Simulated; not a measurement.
# What PBE and CCSD(T) cost for CH2S2Si

CH2S2Si has 6 atoms, and is taken here as neutral and with spin multiplicity 1. A run at the CCSD(T)/def2-TZVPP level (185 basis functions) took 87 s, on 2 threads of an Arm Neoverse N1. Every run below took under five minutes.

Neighbour distances: Si–S 2.05 Å, C–S 1.60 to 1.80 Å, S–H 1.39 Å, C–H 1.09 Å. Single points, computed with an electronic-structure code. Settings: def2-TZVPP (185 functions). Each run used 2 threads of an Arm Neoverse N1.

| Method | Energy (hartree) | Correlation energy (hartree) | HOMO–LUMO gap (eV) | Wall time | Notes |
| --- | --- | --- | --- | --- | --- |
| PBE-D4 | −1124.58320 | – | – | 4.3 s |  |
| r²SCAN-D4 | −1125.00043 | – | – | 11 s |  |
| B3LYP-D4 | −1125.16782 | – | – | 6.0 s |  |
| PBE0-D4 | −1124.66033 | – | 1.95 | 7.0 s |  |
| ωB97M-V | −1125.02036 | – | – | 19 s |  |
| CCSD(T) | −1123.61755 | −0.70106 | – | 87 s | 16 frozen orbitals |

At the same numerical settings on the same kind of machine, r²SCAN-D4 took about 2.5 times as long as PBE-D4, ωB97M-V about 4.5 times and CCSD(T) about 20 times.

The CCSD(T) run was launched with `dft run in.yaml --threads 2 --pin off --events-out ev --progress --plain --max-ram 4352MiB`.

Each time is the wall time of a single run on a shared host, where other jobs can slow it. The program was a development build of December 2026, and later builds may differ in speed. Unless noted, its times include a search for a lower state from other starts. The results hold for the settings shown, and need not be converged.
